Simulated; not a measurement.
# C2H6AlFSi at 2 levels of theory: results, times and hardware

C2H6AlFSi (SMILES C=[C]([SiH3])[AlH][F]) has 11 atoms, and is taken here as neutral and with spin multiplicity 1. A run at the r²SCAN-D4/def2-SVP level (108 basis functions) finished in 2.2 s, on 2 threads of an Arm Neoverse V2. Every run below took under ten seconds.

Neighbour distances include: Al–F 1.65 Å, Si–C 1.89 Å, Al–C 1.98 Å, C–C 1.34 Å. Single points, run with an electronic-structure code. Each run used 2 threads of an Arm Neoverse V2.

| Method | Basis | Energy (hartree) | Wall time | Notes |
| --- | --- | --- | --- | --- |
| r²SCAN-D4 | def2-SVP (108 functions) | −711.17245 | 2.2 s | no search from other starts |
| HF | STO-3G (39 functions) | −700.96464 | 0.24 s |  |

No ratio is drawn from the two times, since the runs differ in settings.

The r²SCAN-D4/def2-SVP run was launched with `dft run input.yaml --threads 2 --pin off --max-ram 4350MiB --events-out events.jsonl --progress --plain --runs-dir runs`.

Each time is the wall time of a single run on a host shared with other jobs, which makes it rough. The program was a development build of December 2026, and later builds may differ in speed. Unless noted, its times include a search for a lower state from other starts. Results belong to these settings; their convergence is not shown here.
